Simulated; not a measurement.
# How long does CCSD(T) take for C2H10GeOSi?

C2H10GeOSi (SMILES CO[SiH2][GeH2][CH3]) has 15 atoms, and is taken here as neutral and with spin multiplicity 1. A run at the CCSD(T)/def2-SVP level (142 basis functions) finished in 63 s, on 2 threads of an Intel Xeon at 2.5 GHz (Skylake/Cascade Lake).

Neighbour distances include: Ge–Si 2.37 Å, Ge–C 1.96 Å, Si–O 1.68 Å, C–O 1.41 Å. Single points, run with an electronic-structure code. Each one ran with 2 threads of an Intel Xeon at 2.5 GHz (Skylake/Cascade Lake).
- MP2 (def2-TZVPP, 323 functions; 17 frozen orbitals): 30 s; energy −2521.81070 hartree, correlation energy −0.98162 hartree
- CCSD(T) (def2-SVP, 142 functions; 17 frozen orbitals): 63 s; energy −2521.16849 hartree, correlation energy −0.89234 hartree

No ratio is drawn from the two times, since the runs differ in settings.

Another geometry was used too. Neighbour distances include: Ge–Si 2.35 Å, Ge–C 1.97 Å, Si–O 1.62 Å, C–O 1.39 Å. Single point, computed with an electronic-structure code. Settings: def2-SVP (142 functions); no search from other starts. r²SCAN-D4 took 1.9 s on 4 threads of an Arm Neoverse V1. Result: energy −2523.37319 hartree.

The CCSD(T)/def2-SVP run was launched with `dft run input.yaml --threads 2 --pin off --max-ram 5220MiB --events-out events.jsonl --progress --plain --runs-dir runs`.

Each time is the wall time of a single run on a host shared with other jobs, which makes it rough. The program was a development build of December 2026, and later builds may differ in speed. Unless noted, its times include a search for a lower state from other starts. The results hold for the settings shown, and need not be converged.
